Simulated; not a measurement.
# Cs3H3 at 6 levels of theory: results, times and hardware

Cs3H3 has 6 atoms, and is taken here with a charge of −1 and with spin multiplicity 2. A run at the CCSD(T)/def2-TZVPD level (123 basis functions) took 69 s, on 4 threads of an Arm Neoverse V2, building on an earlier run. Every run below took under five minutes.

Neighbour distances: Cs–Cs 5.45 to 5.53 Å, Cs–H 2.74 to 3.22 Å, H–H 0.76 Å. Single points, run with an electronic-structure code. Settings: def2-TZVPD (123 functions); unrestricted; no search from other starts; core potential; started from an earlier run. Hardware for each run: 4 threads of an Arm Neoverse V2.

| Method | Energy (hartree) | Correlation energy (hartree) | Wall time | Notes |
| --- | --- | --- | --- | --- |
| PBE-D4 | −62.25767 | – | 5.0 s | also forces |
| r²SCAN-D4 | −62.25291 | – | 19 s |  |
| HF | −61.27779 | – | 1.4 s |  |
| PBE0-D4 | −62.23499 | – | 10 s |  |
| ωB97M-V | −61.99528 | – | 19 s |  |
| CCSD(T) | −61.70135 | −0.42354 | 69 s | no frozen orbitals |

No ratio to PBE-D4 is drawn for the higher levels, since the runs differ in settings. The highest filled level lies above zero in at least one run, where the extra charge is then held only by the finite basis. ⟨S²⟩ of the unrestricted determinant reaches 1.49, against 0.75 for a pure spin state. The T1 diagnostic reaches 0.066, so coupled cluster is less dependable here than usual.

The CCSD(T) run was launched with `dft run in.yaml --threads 4 --pin off --events-out ev --progress --plain --max-ram 3916MiB`.

Each time is the wall time of a single run on a shared host, where other jobs can slow it. The times of the program are those of a development build of December 2026. Results belong to these settings; their convergence is not shown here.
